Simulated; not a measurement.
# How long does CCSD(T) take for C3H6F2O3Si?

C3H6F2O3Si (SMILES O[SiH2]OC=COC(F)F) has 15 atoms, and is taken here as neutral and with spin multiplicity 1. A run at the CCSD(T)/def2-SVP level (160 basis functions) took 98 s, on 4 threads of an Arm Neoverse V1. Every run below took under five minutes.

Neighbour distances include: Si–O 1.65 to 1.69 Å, C–F 1.34 to 1.37 Å, C–O 1.36 to 1.38 Å, C–C 1.34 Å. Single points, run with an electronic-structure code. Each one ran with 4 threads of an Arm Neoverse V1.

| Method | Basis | Energy (hartree) | Correlation energy (hartree) | Wall time | Notes |
| --- | --- | --- | --- | --- | --- |
| MP2 | def2-TZVPP (374 functions) | −831.60575 | −1.80098 | 17 s | 13 frozen orbitals |
| CCSD(T) | def2-SVP (160 functions) | −830.52805 | −1.49437 | 98 s | 13 frozen orbitals |

No cost ratio is given, since the runs differ in settings.

Another geometry was used too. Neighbour distances include: Si–O 1.61 to 1.64 Å, C–F 1.34 to 1.36 Å, C–O 1.34 to 1.38 Å, C–C 1.33 Å. Single point, computed with an electronic-structure code. Settings: def2-SVP (160 functions); no search from other starts. r²SCAN-D4 took 3.3 s on 4 threads of an Arm Neoverse V1. Result: energy −832.02631 hartree.

The CCSD(T)/def2-SVP run was launched with `dft run input.yaml --threads 4 --pin off --max-ram 7830MiB --events-out events.jsonl --progress --plain --runs-dir runs`.

Times are wall-clock times, each measured once on a shared host, where other jobs can slow it. The program was a development build of December 2026, and later builds may differ in speed. Unless noted, its times include a search for a lower state from other starts. The results hold for the settings shown, and need not be converged.
